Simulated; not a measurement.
# How long does r²SCAN take for C3HBeZn?

C3HBeZn (SMILES [BeH][C]1=[C]2[Zn][C]12) has 6 atoms, and is taken here as neutral and with spin multiplicity 2. A run at the r²SCAN-D4/def2-SVP level (87 basis functions) finished in 2.7 s, on 2 threads of an Intel Xeon Platinum 8375C (Ice Lake). Every run below took under ten seconds.

Neighbour distances: Zn–C 2.10 Å, C–C 1.39 to 1.53 Å, Be–C 1.67 Å, Be–H 1.27 Å. Single points, run with an electronic-structure code. Settings: unrestricted. Hardware for each run: 2 threads of an Intel Xeon Platinum 8375C (Ice Lake).

| Method | Basis | Energy (hartree) | Wall time | Notes |
| --- | --- | --- | --- | --- |
| r²SCAN-D4 | def2-SVP (87 functions) | −1908.38482 | 2.7 s | no search from other starts |
| HF | STO-3G (39 functions) | −1884.49555 | 4.5 s |  |

No cost ratio is given, since the runs differ in settings. ⟨S²⟩ of the unrestricted determinant reaches 1.79, against 0.75 for a pure spin state.

The r²SCAN-D4/def2-SVP run was launched with `dft run input.yaml --threads 2 --pin off --max-ram 4350MiB --events-out events.jsonl --progress --plain --runs-dir runs`.

Times are wall-clock times, each measured once on a host shared with other jobs, which makes it rough. The program was a development build of December 2026, and later builds may differ in speed. Unless noted, its times include a search for a lower state from other starts. The results hold for the settings shown, and need not be converged.
